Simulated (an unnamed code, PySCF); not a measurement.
# How long does CCSD(T) take for GeSiNH4Cl3?

GeSiNH4Cl3 has 10 atoms, and is taken here as neutral and with spin multiplicity 1. A run at the CCSD(T)/def2-QZVPP level (516 basis functions) needed 3.7 min in the unnamed code, on one NVIDIA H100 GPU and 2 threads of an AMD EPYC 7R13 (Zen 3).

Neighbour distances include: Ge–Cl 2.14 Å, Ge–N 1.79 Å, Si–N 1.75 Å, Si–H 1.49 Å. Single points, computed with the unnamed code.

| Method | Basis | Energy (hartree) | Dipole (D) | Wall time | Hardware | Notes |
| --- | --- | --- | --- | --- | --- | --- |
| LDA | def2-TZVPP | −3795.26257 | 2.11 | 1.1 s | 8 threads, Intel Xeon 6975P-C (Granite Rapids) | also forces |
| PBE-D4 | def2-TZVPP | −3803.41568 | 2.06 | 1.5 s | 8 threads, Intel Xeon 6975P-C (Granite Rapids) | also forces |
| B97M-V | def2-TZVPP | −3803.67929 | 2.02 | 4.0 s | 8 threads, Intel Xeon 6975P-C (Granite Rapids) | also forces |
| r²SCAN-D4 | def2-TZVPP | −3804.35494 | 2.13 | 2.3 s | 8 threads, Intel Xeon 6975P-C (Granite Rapids) | also forces |
| B3LYP-D4 | def2-TZVPP | −3804.63499 | 2.11 | 3.2 s | 8 threads, Intel Xeon 6975P-C (Granite Rapids) | also forces |
| PBE0-D4 | def2-TZVPP | −3803.61500 | 2.13 | 3.2 s | 8 threads, Intel Xeon 6975P-C (Granite Rapids) | also forces |
| ωB97M-V | def2-TZVPP | −3804.28289 | 2.09 | 5.9 s | 8 threads, Intel Xeon 6975P-C (Granite Rapids) | also forces |
| PBE-QIDH | def2-TZVPP | −3802.94180 | – | 3.4 s | 8 threads, Intel Xeon 6975P-C (Granite Rapids) |  |
| MP2 | def2-TZVPP | −3800.98316 | – | 2.5 s | 8 threads, Intel Xeon 6975P-C (Granite Rapids) |  |
| CCSD(T) | def2-TZVPP | −3801.09691 | – | 67 s | 8 threads, Intel Xeon 6975P-C (Granite Rapids) |  |
| CCSD(T) | def2-QZVPP (516 functions) | −3801.51920 | – | 3.7 min | 1 × NVIDIA H100 + 2 threads, AMD EPYC 7R13 (Zen 3) |  |

With matching settings and hardware, r²SCAN-D4/def2-TZVPP took about 1.5 times as long as PBE-D4/def2-TZVPP, and ωB97M-V/def2-TZVPP about 3.9 times. No ratio to PBE-D4/def2-TZVPP is drawn for some of the others, since the runs differ in hardware or settings.

Another geometry was used too. Neighbour distances include: Ge–Cl 2.13 Å, Ge–N 1.80 Å, Si–N 1.73 Å, Si–H 1.48 to 1.49 Å. Single points, run with PySCF 2.14.0. Settings: density fitting. Each one ran with 2 threads of an Intel Xeon 6975P-C (Granite Rapids).

| Method | Basis | Energy (hartree) | Correlation energy (hartree) | HOMO–LUMO gap (eV) | Dipole (D) | Notes |
| --- | --- | --- | --- | --- | --- | --- |
| PBE-D4 | def2-TZVPP (303 functions) | −3803.41528 | – | 4.41 | 1.97 |  |
| r²SCAN-D4 | def2-TZVPP (303 functions) | −3804.35541 | – | 4.99 | 2.05 |  |
| ωB97M-V | def2-TZVPP (303 functions) | −3804.28346 | – | 11.12 | 2.00 |  |
| B2PLYP | def2-TZVPP (303 functions) | −3803.58617 | – | – | – | 30 frozen orbitals |
| MP2 | def2-TZVPP (303 functions) | −3800.98340 | −1.14317 | – | – | 30 frozen orbitals |
| CCSD(T) | def2-SVP (138 functions) | −3799.88719 | −0.96229 | – | – | 30 frozen orbitals |

The CCSD(T)/def2-SVP run was launched with `python input.py`.

Times are wall-clock times, each measured once on a host shared with other jobs, which makes it rough. Other jobs may have used the GPU too. The times of the unnamed code are those of a development build of December 2026. Unless noted, its times include a search for a lower state from other starts. The results hold for the settings shown, and need not be converged.
